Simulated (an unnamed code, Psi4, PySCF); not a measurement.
# The cost of calculations on CHNO

CHNO (SMILES N=C=O) has 4 atoms, and is taken here as neutral and with spin multiplicity 1. A run at the CCSD(T)/def2-TZVPP level (107 basis functions) took 19 s in the unnamed code, on 1 thread of an Arm Neoverse V1. Every run below took under five minutes.

Neighbour distances: C–O 1.16 Å, C–N 1.21 Å, N–H 1.00 Å. The geometry need not be a minimum. Single points, run with the unnamed code.

| Method | Basis | Energy (hartree) | Correlation energy (hartree) | HOMO–LUMO gap (eV) | Wall time | Hardware | Notes |
| --- | --- | --- | --- | --- | --- | --- | --- |
| PBE | def2-TZVPP (107 functions) | −168.57697 | – | 6.49 | 3.6 s | 1 thread, Arm Neoverse V1 |  |
| SVWN5 | def2-TZVPP (107 functions) | −167.44229 | – | 6.49 | 2.6 s | 1 thread, Arm Neoverse V1 |  |
| r²SCAN | def2-TZVPP (107 functions) | −168.67190 | – | 7.14 | 6.0 s | 1 thread, Arm Neoverse V1 |  |
| HF | def2-TZVPP (107 functions) | −167.83771 | – | 15.67 | 2.1 s | 1 thread, Arm Neoverse V1 |  |
| B3LYP | def2-TZVPP (107 functions) | −168.75936 | – | 8.46 | 4.2 s | 1 thread, Arm Neoverse V1 |  |
| PBE0 | def2-TZVPP (107 functions) | −168.56873 | – | 9.04 | 4.5 s | 1 thread, Arm Neoverse V1 |  |
| ωB97M-V | def2-TZVPP (107 functions) | −168.70792 | – | 13.30 | 23 s | 1 thread, Arm Neoverse V1 |  |
| PBE-QIDH | def2-TZVPP (107 functions) | −168.53883 | – | – | 5.7 s | 1 thread, Arm Neoverse V1 | 3 frozen orbitals |
| MP2 | def2-TZVPP (107 functions) | −168.41231 | −0.57460 | – | 2.5 s | 1 thread, Arm Neoverse V1 | 3 frozen orbitals |
| RPA@PBE | def2-TZVPP (107 functions) | −168.67329 | −0.87129 | – | 6.9 s | 1 thread, Arm Neoverse V1 | 3 frozen orbitals |
| SC-NEVPT2(2,2) | def2-SVP (47 functions) | −168.09193 | – | – | 5.4 s | 1 thread, Intel Xeon Platinum 8375C (Ice Lake) | also forces |
| CCSD(T) | def2-TZVPP (107 functions) | −168.43840 | −0.60068 | – | 19 s | 1 thread, Arm Neoverse V1 | 3 frozen orbitals |
| CCSDT | STO-3G (16 functions) | −165.71297 | −0.21470 | – | 0.30 s | 1 thread, Arm Neoverse V1 | 3 frozen orbitals |
| CCSDT(Q) | STO-3G (16 functions) | −165.71309 | −0.21482 | – | 0.32 s | 1 thread, Arm Neoverse V1 | 3 frozen orbitals |
| CCSDTQ | STO-3G (16 functions) | −165.71307 | −0.21479 | – | 6.6 s | 1 thread, Arm Neoverse V1 | 3 frozen orbitals |
| full CI | STO-3G (16 functions) | −165.71303 | – | – | 9.0 s | 1 thread, Arm Neoverse V1 | 3 frozen orbitals |

At the same numerical settings on the same kind of machine, PBE-QIDH/def2-TZVPP took about 1.6 times as long as PBE/def2-TZVPP, MP2/def2-TZVPP about 0.68 times and RPA@PBE/def2-TZVPP about 1.9 times. A ratio under one can come from fewer iterations or a quieter host. No ratio to PBE/def2-TZVPP is drawn for some of the others, because of different hardware or settings or possibly different loads on the hosts. MP2/def2-TZVPP gives 96 % of the correlation energy of CCSD(T)/def2-TZVPP.

The geometry is the same as above. Single points, run with PySCF 2.14.0. Each run used 1 thread of an Arm Neoverse V2.

| Method | Basis | Energy (hartree) | Correlation energy (hartree) | HOMO–LUMO gap (eV) | Dipole (D) | Notes |
| --- | --- | --- | --- | --- | --- | --- |
| PBE | STO-6G (16 functions) | −167.83380 | – | 6.31 | 1.64 |  |
| r²SCAN | STO-6G (16 functions) | −167.95857 | – | 6.86 | 1.70 |  |
| B3LYP | STO-6G (16 functions) | −167.99731 | – | 8.36 | 1.69 |  |
| B2PLYP | STO-6G (16 functions) | −167.77555 | – | – | – | 3 frozen orbitals |
| MP2 | STO-6G (16 functions) | −167.30170 | −0.19667 | – | – | 3 frozen orbitals |
| CISD | STO-6G (16 functions) | −167.29294 | −0.18791 | – | – | 3 frozen orbitals |
| G₀W₀@BMK | def2-SVPD (71 functions) | – | – | 13.27 | – |  |
| CCSD(T) | STO-6G (16 functions) | −167.32139 | −0.21636 | – | – | 3 frozen orbitals |
| CCSDT | STO-6G (16 functions) | −167.32190 | −0.21687 | – | – | 3 frozen orbitals |

No ratio to PBE/STO-6G is drawn for the higher levels, because of different settings or a very short run. The GW gap is that between quasiparticle levels. CCSDT/STO-6G lies 0.51 millihartree below CCSD(T)/STO-6G.

Neighbour distances at the start: C–O 1.16 Å, C–N 1.21 Å, N–H 1.00 Å. Geometry optimisations, run with the unnamed code.

| Method | Basis | Energy (hartree) | Correlation energy (hartree) | Dipole (D) | Wall time | Hardware | Notes |
| --- | --- | --- | --- | --- | --- | --- | --- |
| PBE-D4 | def2-TZVPP (107 functions) | −168.57909 | – | 2.08 | 44 s | 2 threads, Intel Xeon at 2.5 GHz (Skylake/Cascade Lake) |  |
| r²SCAN-D4 | def2-TZVPP (107 functions) | −168.67233 | – | 2.10 | 62 s | 2 threads, Intel Xeon at 2.5 GHz (Skylake/Cascade Lake) |  |
| B3LYP-D4 | def2-TZVPP (107 functions) | −168.76168 | – | 2.15 | 51 s | 2 threads, Intel Xeon at 2.5 GHz (Skylake/Cascade Lake) |  |
| B2PLYP | def2-TZVPP (107 functions) | −168.64062 | – | – | 2.1 min | 2 threads, Intel Xeon at 2.5 GHz (Skylake/Cascade Lake) | 3 frozen orbitals |
| MP2 | def2-TZVPP (107 functions) | −168.41277 | −0.57715 | – | 6.9 s | 2 threads, Intel Xeon 6975P-C (Granite Rapids) | 3 frozen orbitals |
| CCSD(T) | cc-pV(T+d)Z | −168.43278 | −0.60480 | – | 68 s | 4 threads, Arm Neoverse V1 | 3 frozen orbitals |

No ratio to PBE-D4/def2-TZVPP is drawn for the higher levels, because of different hardware or settings or possibly different numbers of steps. A busy host probably lengthened the runs of r²SCAN-D4/def2-TZVPP and B3LYP-D4/def2-TZVPP.

Neighbour distances: C–O 1.16 Å, C–N 1.21 Å, N–H 1.00 Å. Single points, computed with Psi4 1.11. Settings: def2-TZVPP (107 functions).

| Method | Energy (hartree) | Correlation energy (hartree) | HOMO–LUMO gap (eV) | Dipole (D) | Hardware | Notes |
| --- | --- | --- | --- | --- | --- | --- |
| PBE | −168.57697 | – | 6.49 | 2.05 | 1 thread, Intel Xeon Platinum 8259CL (Cascade Lake) |  |
| r²SCAN | −168.67189 | – | 7.14 | 2.10 | 1 thread, Intel Xeon Platinum 8259CL (Cascade Lake) | also forces |
| HF | −167.83771 | – | 15.67 | 2.32 | 1 thread, Intel Xeon Platinum 8259CL (Cascade Lake) |  |
| ωB97M-V | −168.70792 | – | 13.29 | 2.13 | 1 thread, Intel Xeon Platinum 8259CL (Cascade Lake) |  |
| B2PLYP | −168.64047 | – | – | – | 1 thread, Intel Xeon Platinum 8259CL (Cascade Lake) | 3 frozen orbitals; density fitting for correlation |
| MP2 | −168.41231 | −0.57460 | – | – | 1 thread, Intel Xeon Platinum 8259CL (Cascade Lake) | 3 frozen orbitals |
| MP3 | −168.40451 | −0.56680 | – | – | 1 thread, Intel Xeon Platinum 8259CL (Cascade Lake) | 3 frozen orbitals |
| CCSD(T) | −168.43840 | −0.60068 | – | – | 1 thread, Intel Xeon 6975P-C (Granite Rapids) | 3 frozen orbitals |

MP2 gives 96 % of the correlation energy of CCSD(T).

The CCSD(T)/def2-TZVPP (unnamed code) run was launched with `dft run run.yaml --threads 1 --pin off --max-ram 3480MiB --events-out events.jsonl --progress --plain --runs-dir runs`.

Times are wall-clock times, each measured once on a host shared with other jobs, which makes it rough. The times of the unnamed code are those of a development build of December 2026. Unless noted, its times include a search for a lower state from other starts. The results hold for the settings shown, and need not be converged.
